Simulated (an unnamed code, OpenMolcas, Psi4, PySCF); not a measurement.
How long does CCSD(T) take for CHFGaN?

CHFGaN (SMILES N#[C][GaH][F]) has 5 atoms, and is taken here as neutral and with spin multiplicity 1. A run at the CCSD(T)/cc-pVDZ level (74 basis functions) needed 10 s in the unnamed code, on 1 thread of an Arm Neoverse V2.

Neighbour distances: Ga–F 1.74 Å, Ga–C 1.93 Å, C–N 1.15 Å, Ga–H 1.54 Å. Single points, computed with the unnamed code. Settings: cc-pVDZ (74 functions). Hardware for each run: 1 thread of an Arm Neoverse V2.

Method    Energy (hartree)  Correlation energy (hartree)  HOMO–LUMO gap (eV)  Wall time  Notes
BLYP      −2118.18860       –                             5.00                4.5 s
PBE       −2117.64962       –                             5.04                4.5 s
r²SCAN    −2118.04421       –                             5.69                9.6 s
HF        −2115.60282       –                             13.63               2.1 s
B3LYP     −2118.19890       –                             6.98                5.1 s
HSE06     −2117.68174       –                             6.76                5.4 s
ωB97M-V   −2118.00119       –                             11.69               44 s
B2PLYP    −2117.58917       –                             –                   8.1 s      12 frozen orbitals
MP2       −2116.14605       −0.54323                      –                   2.5 s      12 frozen orbitals
RPA@PBE0  −2116.32643       −0.74956                      –                   8.1 s      12 frozen orbitals
CCSD(T)   −2116.17860       −0.57578                      –                   10 s       12 frozen orbitals

At the same numerical settings on the same kind of machine, ωB97M-V took about 9.8 times as long as PBE, B2PLYP about 1.8 times and RPA@PBE0 about 1.8 times. No ratio to PBE is drawn for MP2 or CCSD(T), since the runs differ in settings. MP2 gives 94 % of the correlation energy of CCSD(T).

The geometry is the same as above. Single points, computed with Psi4 1.11. Settings: cc-pVDZ (74 functions).

Method      Energy (hartree)  Correlation energy (hartree)  HOMO–LUMO gap (eV)  Dipole (D)  Hardware                                       Notes
PBE         −2117.64962       –                             5.04                2.94        1 thread, AMD EPYC 7B13 (Zen 3)
r²SCAN      −2118.04417       –                             5.69                3.10        1 thread, AMD EPYC 7B13 (Zen 3)
HF          −2115.60282       –                             13.63               3.42        1 thread, Intel Xeon 6975P-C (Granite Rapids)  also forces
ωB97M-V     −2118.00119       –                             11.69               3.15        1 thread, AMD EPYC 7B13 (Zen 3)
DSD-PBEP86  −2116.93847       –                             –                   –           1 thread, AMD EPYC 7B13 (Zen 3)                12 frozen orbitals; density fitting for correlation
MP2         −2116.14605       −0.54323                      –                   –           1 thread, Intel Xeon 6975P-C (Granite Rapids)  12 frozen orbitals
MP3         −2116.14635       −0.54352                      –                   –           1 thread, AMD EPYC 7B13 (Zen 3)                12 frozen orbitals
CCSD        −2116.16010       −0.55728                      –                   –           1 thread, Intel Xeon 6975P-C (Granite Rapids)  12 frozen orbitals

MP2 gives 97 % of the correlation energy of CCSD.

The geometry is the same as above. Single points, computed with OpenMolcas 26.06. Settings: cc-pVDZ (74 functions). Each one ran with 1 thread of an Arm Neoverse N1.

Method   Energy (hartree)  Correlation energy (hartree)  HOMO–LUMO gap (eV)  Dipole (D)  Notes
PBE      −2117.64962       –                             5.04                2.94        also forces
r²SCAN   −2118.04413       –                             5.69                3.10        also forces
HF       −2115.60282       –                             13.63               3.42        also forces
B3LYP    −2118.19890       –                             6.98                3.08        also forces
B2PLYP   −2117.58916       –                             –                   –           12 frozen orbitals
MP2      −2116.14605       −0.54323                      –                   –           12 frozen orbitals
CCSD(T)  −2116.17860       −0.57578                      –                   –           12 frozen orbitals

MP2 gives 94 % of the correlation energy of CCSD(T).

The geometry is the same as above. Single points with forces, computed with PySCF 2.14.0. Each run used 1 thread of an Intel Xeon at 2.5 GHz (Skylake/Cascade Lake).

Method  Basis                     Energy (hartree)  Correlation energy (hartree)  HOMO–LUMO gap (eV)  Dipole (D)  Notes
SVWN5   6-311G** (104 functions)  −2113.75249       –                             4.94                3.19
TPSS    STO-3G (34 functions)     −2092.95096       –                             0.05                3.55
HF      def2-SVP (79 functions)   −2115.22124       –                             13.76               3.42
PBE0    def2-SVP (79 functions)   −2117.31759       –                             7.58                3.15
MP2     6-31G** (79 functions)    −2116.02807       −0.68997                      –                   –           12 frozen orbitals

The CCSD(T)/cc-pVDZ (unnamed code) run was launched with:
    dft run run.yaml --threads 1 --pin off --max-ram 3480MiB --events-out events.jsonl --progress --plain --runs-dir runs

Each time is the wall time of a single run on a shared host, where other jobs can slow it. The unnamed code was a development build of December 2026, and later builds may differ in speed. Unless noted, its times include a search for a lower state from other starts. The results hold for the settings shown, and need not be converged.
